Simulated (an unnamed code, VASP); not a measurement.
# Timings for V2OF7: PBE and r²SCAN

The system is a crystal of composition V2OF7. A run at the r²SCAN level (10 atoms, 4×4×4 k mesh) took 38 min in VASP, with 1 MPI rank on an Intel Xeon.

Starting cell: 10 atoms, space group Cm, edges of 5.862, 5.862 and 7.420 Å, angles of 127.2°, 127.2° and 63.2°, 16.05 Å³ per atom. Relaxation of cell and atoms, run with the unnamed code. Further output: populations and fields on a grid. Settings: plane waves to 420 eV with PAW; a 6×6×6 k mesh; spin-polarised; PBE-D3(BJ)+U (U = 3.25 eV on V). Result: relaxed volume 16.65 Å³/atom, gap 2.16 eV, net moment 1.00 μB.

Another cell: 10 atoms, space group Cm, edges of 5.883, 5.883 and 5.826 Å, angles of 119.2°, 119.2° and 62.2°, 14.65 Å³ per atom. Single point with forces, stress and populations, run with VASP 6.6.1. Settings: plane waves to 660 eV with PAW (F, O, V_sv); a 4×4×4 k mesh; spin-polarised. r²SCAN took 38 min with 1 MPI rank on an Intel Xeon. Result: gap 0.15 eV, pressure −23.1 GPa, largest force 4.097 eV/Å, net moment 1.00 μB.

The forces show that the atoms are well away from equilibrium. The time of r²SCAN includes a first step with PBE, which took 12 min.

Each step of the r²SCAN run was launched with `mpirun -np 1 vasp_std > vasp.out`.

Times are wall-clock times, each measured once on a host shared with other jobs, which makes it rough. Gaps are read on the k mesh, which can miss the band edges. Some runs may not have reached the lowest state. The results hold for the settings shown, and need not be converged.
